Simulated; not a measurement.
# C5H11N at 3 levels of theory: results, times and hardware

C5H11N (SMILES C=CC(N)CC) has 17 atoms, and is taken here as neutral and with spin multiplicity 1. A run at the CCSD(T)/def2-SVP level (139 basis functions) took 82 s, on 2 threads of an Intel Xeon at 2.5 GHz (Skylake/Cascade Lake). Every run below took under five minutes.

Neighbour distances: C–N 1.46 Å, C–C 1.34 to 1.54 Å, N–H 1.02 Å, C–H 1.09 to 1.11 Å. Single points, computed with an electronic-structure code. Hardware for each run: 2 threads of an Intel Xeon at 2.5 GHz (Skylake/Cascade Lake).
- MP2 (def2-TZVPP, 340 functions; 6 frozen orbitals): 40 s; energy −251.33139 hartree, correlation energy −1.06951 hartree
- CCSD(T) (def2-SVP, 139 functions; 6 frozen orbitals): 82 s; energy −250.96242 hartree, correlation energy −0.97713 hartree

No cost ratio is given, since the runs differ in settings.

Another geometry was used too. Neighbour distances: C–N 1.46 Å, C–C 1.32 to 1.54 Å, N–H 1.01 Å, C–H 1.08 to 1.10 Å. Single point, computed with an electronic-structure code. Settings: def2-SVP (139 functions); no search from other starts. r²SCAN-D4 took 5.1 s on 2 threads of an Intel Xeon at 2.5 GHz (Skylake/Cascade Lake). Result: energy −251.53099 hartree, HOMO–LUMO gap 5.01 eV.

The CCSD(T)/def2-SVP run was launched with `dft run input.yaml --threads 2 --pin off --max-ram 5220MiB --events-out events.jsonl --progress --plain --runs-dir runs`.

Times are wall-clock times, each measured once on a shared host, where other jobs can slow it. The times of the program are those of a development build of December 2026. Unless noted, its times include a search for a lower state from other starts. The results hold for the settings shown, and need not be converged.
